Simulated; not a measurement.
CoBrCl5: results and run times by method

CoBrCl5 has 7 atoms, and is taken here with a charge of −3 and with spin multiplicity 1. A run at the RPA@PBE/def2-TZVPD level (335 basis functions) finished in 75 s, on 4 threads of an Intel Xeon 6975P-C (Granite Rapids), building on an earlier run. Every run below took under five minutes.

Neighbour distances: Co–Br 2.58 Å, Co–Cl 2.35 Å. Single points, computed with an electronic-structure code. Settings: no search from other starts. Hardware for each run: 4 threads of an Intel Xeon 6975P-C (Granite Rapids).

Method      Basis                       Energy (hartree)  Correlation energy (hartree)  HOMO–LUMO gap (eV)  Wall time  Notes
PBE-D4      def2-TZVPD (335 functions)  −6256.59317       –                             1.01                3.8 s      started from an earlier run
r²SCAN-D4   def2-TZVPD (335 functions)  −6257.95910       –                             1.76                9.5 s      started from an earlier run; also forces
HF          def2-TZVPD (335 functions)  −6251.31115       –                             7.44                30 s       started from an earlier run
B3LYP-D4    6-31G (119 functions)       −6257.47587       –                             3.57                2.3 s
PBE0-D4     def2-TZVPD (335 functions)  −6256.82098       –                             3.54                13 s       started from an earlier run
r²SCANh-D4  def2-TZVPD (335 functions)  −6257.91659       –                             2.63                15 s       started from an earlier run
MP2         def2-TZVPD (335 functions)  −6253.15786       −1.84666                      –                   21 s       39 frozen orbitals; started from an earlier run
RPA@PBE     def2-TZVPD (335 functions)  −6254.04598       −2.97191                      –                   75 s       39 frozen orbitals; started from an earlier run

No ratio to PBE-D4/def2-TZVPD is drawn for the higher levels, because of different settings or a start from an earlier run. The highest filled level lies above zero in at least one run, where the extra charge is then held only by the finite basis.

The RPA@PBE/def2-TZVPD run was launched with:
    dft run in.yaml --threads 4 --pin off --events-out ev --progress --plain --max-ram 8704MiB

Each time is the wall time of a single run on a shared host, where other jobs can slow it. The times of the program are those of a development build of December 2026. Results belong to these settings; their convergence is not shown here.
